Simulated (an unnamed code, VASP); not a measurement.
# Al4Sb3P: results and run times by method

The system is a crystal of composition Al4Sb3P. A run at the HSE06 level (8 atoms, 6×6×2 k mesh) finished in 3.4 min in the unnamed code, on 4 threads of an Arm Neoverse V1.

Cell: 8 atoms, space group P3m1, edges of 4.233, 4.233 and 13.964 Å, angles of 90°, 90° and 120°, 27.09 Å³ per atom. Single points with forces, stress and bands on a path, computed with the unnamed code. Settings: no spin polarisation. Each run used 4 threads of an Arm Neoverse V1.

| Method | Basis | k mesh | Gap (eV) | Pressure (GPa) | Largest force (eV/Å) | Wall time | Notes |
| --- | --- | --- | --- | --- | --- | --- | --- |
| PBE | PAW, 420 eV | 12×12×2 | 0.20 | 1.2 | 0.084 | 17 s |  |
| r²SCAN | PAW, 500 eV | 12×12×2 | 0.58 | 0.0 | 0.004 | 20 s |  |
| HSE06 | PAW, 420 eV | 6×6×2 | 0.79 | −0.2 | 0.021 | 3.4 min | also fields on a grid |
| PBE0 | PAW, 420 eV | 6×6×2 | 1.42 | −0.3 | 0.020 | 3.6 min |  |

No ratio to PBE is drawn for r²SCAN, HSE06 or PBE0, since the runs differ in settings.

Starting cell: 8 atoms, space group P3m1, edges of 4.265, 4.265 and 14.045 Å, angles of 90°, 90° and 120°, 27.66 Å³ per atom. Relaxation of cell and atoms, computed with VASP 6.6.1. Settings: plane waves to 550 eV with PAW (Al, P, Sb); a 6×6×2 k mesh; no spin polarisation; r²SCAN. Result: relaxed volume 27.14 Å³/atom, gap 0.53 eV.

The HSE06 run was launched with `dft run input.yaml --threads 4 --pin off --max-ram 6451MiB --backend cpu --events-out ev --progress --plain --runs-dir out`.

Times are wall-clock times, each measured once on a host shared with other jobs, which makes it rough. The times of the unnamed code are those of a development build of December 2026. Gaps are read on the k mesh, which can miss the band edges. The results hold for the settings shown, and need not be converged.
